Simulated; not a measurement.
# What PBE and CCSD(T) cost for C2H3Ge

C2H3Ge (SMILES C#[C][GeH2]) has 6 atoms, and is taken here as neutral and with spin multiplicity 2. A run at the CCSD(T)/def2-SVP level (75 basis functions) took 11 s, on 1 thread of an Arm Neoverse V2. Every run below took under a minute.

Neighbour distances: Ge–C 1.89 Å, C–C 1.23 Å, Ge–H 1.55 Å, C–H 1.08 Å. Single points, computed with an electronic-structure code. Settings: unrestricted. Each one ran with 1 thread of an Arm Neoverse V2.

| Method | Basis | Energy (hartree) | Correlation energy (hartree) | Dipole (D) | Wall time | Notes |
| --- | --- | --- | --- | --- | --- | --- |
| PBE0 | def2-TZVPD (155 functions) | −2154.56641 | – | 0.15 | 8.4 s | also forces |
| MP2 | def2-TZVPP (152 functions) | −2153.30795 | −0.52877 | – | 9.9 s | 11 frozen orbitals |
| CCSD(T) | def2-SVP (75 functions) | −2152.92804 | −0.50109 | – | 11 s | 11 frozen orbitals |

No ratio to PBE0/def2-TZVPD is drawn for MP2/def2-TZVPP or CCSD(T)/def2-SVP, since the runs differ in settings. ⟨S²⟩ of the unrestricted determinant reaches 0.90, against 0.75 for a pure spin state.

Neighbour distances at the start: Ge–C 1.88 Å, C–C 1.22 Å, Ge–H 1.55 Å, C–H 1.00 Å. Geometry optimisations, run with an electronic-structure code. Settings: def2-SVP (75 functions); unrestricted.

| Method | Energy (hartree) | Dipole (D) | Wall time | Hardware |
| --- | --- | --- | --- | --- |
| PBE-D4 | −2154.16244 | 0.21 | 7.8 s | 2 threads, Intel Xeon Platinum 8488C (Sapphire Rapids) |
| B3LYP | −2154.62927 | 0.20 | 14 s | 2 threads, Arm Neoverse V1 |

No ratio is drawn from the two times, since the runs differ in hardware and settings.

Another geometry was used too. Neighbour distances: Ge–C 1.91 Å, C–C 1.21 Å, Ge–H 1.55 Å, C–H 1.05 Å. Single point, run with an electronic-structure code. Settings: def2-SVP (75 functions); unrestricted; no search from other starts. r²SCAN-D4 took 3.0 s on 1 thread of an Arm Neoverse V2. Result: energy −2154.52105 hartree.

The CCSD(T)/def2-SVP run was launched with `dft run input.yaml --threads 1 --pin off --max-ram 2610MiB --events-out events.jsonl --progress --plain --runs-dir runs`.

Each time is the wall time of a single run on a host shared with other jobs, which makes it rough. The program was a development build of December 2026, and later builds may differ in speed. Unless noted, its times include a search for a lower state from other starts. Results belong to these settings; their convergence is not shown here.
